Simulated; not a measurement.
# What r²SCANh and ωB97M-V cost for CH5ClO2Si

CH5ClO2Si has 10 atoms, and is taken here with a charge of −1 and with spin multiplicity 2. A run at the ωB97M-V/aug-cc-pVTZ level (353 basis functions) needed 2.6 min, on 4 threads of an Arm Neoverse V2. Every run below took under five minutes.

Neighbour distances include: C–Cl 1.85 Å, Si–C 1.92 Å, C–O 1.37 Å, Si–H 1.48 Å. Single point, computed with an electronic-structure code. Settings: cc-pVDZ (103 functions); unrestricted. r²SCANh-D3(BJ) took 7.5 s on 4 threads of an Arm Neoverse V2. Result: energy −941.01329 hartree.

Another geometry was used too. Neighbour distances include: C–Cl 1.71 Å, Si–C 1.76 Å, C–O 1.26 Å, Si–H 1.36 Å. The geometry need not be a minimum. Single point, run with an electronic-structure code. Settings: aug-cc-pVTZ (353 functions); restricted open-shell. ωB97M-V took 2.6 min on 4 threads of an Arm Neoverse V2. Result: energy −941.14313 hartree.

The ωB97M-V/aug-cc-pVTZ run was launched with `dft run in.yaml --threads 4 --pin off --events-out ev --progress --plain --max-ram 10444MiB`.

Each time is the wall time of a single run on a host shared with other jobs, which makes it rough. The program was a development build of December 2026, and later builds may differ in speed. Unless noted, its times include a search for a lower state from other starts. The results hold for the settings shown, and need not be converged.
